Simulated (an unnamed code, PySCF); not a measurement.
# GaAlSiH4S: results and run times by method

GaAlSiH4S has 8 atoms, and is taken here with a charge of +1 and with spin multiplicity 2. A run at the CAM-B3LYP-D3(BJ)-ATM/aug-pcseg-2 level (301 basis functions) finished in 2.4 min in the unnamed code, on 2 threads of an Arm Neoverse V1.

Neighbour distances include: Ga–S 2.25 Å, Ga–Si 2.41 Å, Ga–Al 3.03 Å, Al–S 2.19 Å. Single point, computed with the unnamed code. Settings: aug-pcseg-2 (301 functions); unrestricted. CAM-B3LYP-D3(BJ)-ATM took 2.4 min on 2 threads of an Arm Neoverse V1. Result: energy −2857.34813 hartree.

Neighbour distances include: Ga–S 2.25 Å, Ga–Si 2.41 Å, Ga–Al 3.03 Å, Al–S 2.19 Å. Single point, computed with PySCF 2.14.0. Settings: cc-pVDZ (101 functions); unrestricted; r²SCAN. Result: energy −2856.99133 hartree.

The CAM-B3LYP-D3(BJ)-ATM/aug-pcseg-2 run was launched with `dft run in.yaml --threads 2 --pin off --events-out ev --progress --plain --max-ram 4352MiB`.

Each time is the wall time of a single run on a host shared with other jobs, which makes it rough. The unnamed code was a development build of December 2026, and later builds may differ in speed. Unless noted, its times include a search for a lower state from other starts. Results belong to these settings; their convergence is not shown here.
